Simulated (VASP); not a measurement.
# Timings for Mo3PtGe: PBE and r²SCAN

The system is a crystal of composition Mo3PtGe. A run at the r²SCAN level (10 atoms, 6×6×6 k mesh) took 18 min in VASP, with 1 MPI rank on an AMD EPYC (Zen 5).

Cell: 10 atoms, space group R-3c, edges of 5.458 Å, angles of 91.1°, 16.25 Å³ per atom. Single points with forces and stress, run with VASP 6.6.1. Settings: a 6×6×6 k mesh; no spin polarisation. Each run used 1 MPI rank on an AMD EPYC (Zen 5).
- PBE (plane waves to 500 eV with PAW (Ge_d, Mo_sv, Pt); also fields on a grid): 5.3 min; no gap, pressure 0.4 GPa, largest force 0.001 eV/Å
- r²SCAN (plane waves to 550 eV with PAW (Ge_d, Mo_sv, Pt)): 18 min; no gap, pressure −3.3 GPa, largest force 0.013 eV/Å

No ratio is drawn from the two times, since the runs differ in settings. The time of r²SCAN includes a first step with PBE, which took 5.2 min.

Each step of the r²SCAN run was launched with `mpirun -np 1 vasp_std > vasp.out`.

Each time is the wall time of a single run on a shared host, where other jobs can slow it. The results hold for the settings shown, and need not be converged.
